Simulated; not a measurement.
# Sc2ZnTl: results and run times by method

The system is a crystal of composition Sc2ZnTl. A relaxation of cell and atoms at the r²SCAN level (4 atoms, 12×12×12 k mesh) needed 91 s, on 1 thread of an Arm Neoverse V1. Every run below took under five minutes.

Starting cell: 4 atoms, space group Fm-3m, edges of 4.906 Å, angles of 60°, 20.87 Å³ per atom. Relaxations of cell and atoms, computed with an electronic-structure code. Settings: a 12×12×12 k mesh; no spin polarisation.
- PBE (plane waves to 420 eV with PAW): 35 s on 1 thread of an Arm Neoverse V2; relaxed volume 21.23 Å³/atom, no gap
- r²SCAN (plane waves to 500 eV with PAW): 91 s on 1 thread of an Arm Neoverse V1; relaxed volume 20.79 Å³/atom, no gap

No cost ratio is given, since the runs differ in hardware and settings.

The r²SCAN run was launched with `dft run input.yaml --threads 1 --pin off --max-ram 2560MiB --backend cpu --events-out ev --progress --plain --runs-dir out`.

Each time is the wall time of a single run on a host shared with other jobs, which makes it rough. The program was a development build of December 2026, and later builds may differ in speed. The results hold for the settings shown, and need not be converged.
